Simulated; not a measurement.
# How long does HSE06 take for Si48C49?

The system is a supercell of composition Si48C49 with a charge of −1 per cell. A run at the HSE06 level (97 atoms, 1×1×1 shifted k mesh) needed 37 s, on one NVIDIA H100 GPU and 4 threads of an AMD EPYC 7R13 (Zen 3), building on an earlier run. Every run below took under a minute.

Cell: 97 atoms, edges of 10.718, 10.718 and 10.129 Å, angles of 90°, 90° and 120°, 10.39 Å³ per atom. Single points with forces, computed with an electronic-structure code. Settings: a 1×1×1 shifted k mesh; spin-polarised; total moment held. Hardware for each run: one NVIDIA H100 GPU and 4 threads of an AMD EPYC 7R13 (Zen 3).
- PBE (plane waves to 420 eV with PAW (an earlier set); started from an earlier run): 2.1 s; gap 0.89 eV, largest force 0.037 eV/Å, net moment 1.00 μB
- r²SCAN (plane waves to 500 eV with PAW (an earlier set)): 3.0 s; gap 1.49 eV, largest force 0.319 eV/Å, net moment 1.00 μB
- HSE06 (plane waves to 420 eV with PAW (an earlier set); started from an earlier run; also populations, field gradients and analysis of states): 37 s; largest force 0.284 eV/Å

No ratio to PBE is drawn for r²SCAN or HSE06, since the runs differ in settings. At one k point in this cell, the results of HSE06 may be off.

Times are wall-clock times, each measured once on a shared host, where other jobs can slow it. Other jobs may have used the GPU too. The times of the program are those of a development build of December 2026. With spin, its times can include a search for a lower state. Gaps lie between the cell's highest filled and lowest empty level on the k mesh. The results hold for the settings shown, and need not be converged.
